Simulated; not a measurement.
# The cost of calculations on VN3H5Cl

VN3H5Cl has 10 atoms, and is taken here as neutral and with spin multiplicity 1. A run at the r²SCAN-D4/def2-SVP level (116 basis functions) needed 4.5 s, on 2 threads of an Arm Neoverse V1.

Neighbour distances: V–Cl 2.30 Å, V–N 1.60 to 1.76 Å, Cl–H 1.27 Å, N–H 1.01 to 1.02 Å. Single points, computed with an electronic-structure code. Each one ran with 2 threads of an Arm Neoverse V1.
- r²SCAN-D4 (def2-SVP, 116 functions; no search from other starts): 4.5 s; energy −1570.96208 hartree, HOMO–LUMO gap 3.78 eV
- HF (STO-3G, 47 functions): 0.77 s; energy −1551.79933 hartree

No ratio is drawn from the two times, since the runs differ in settings.

The r²SCAN-D4/def2-SVP run was launched with `dft run input.yaml --threads 2 --pin off --max-ram 5220MiB --events-out events.jsonl --progress --plain --runs-dir runs`.

Each time is the wall time of a single run on a host shared with other jobs, which makes it rough. The times of the program are those of a development build of December 2026. Unless noted, its times include a search for a lower state from other starts. Results belong to these settings; their convergence is not shown here.
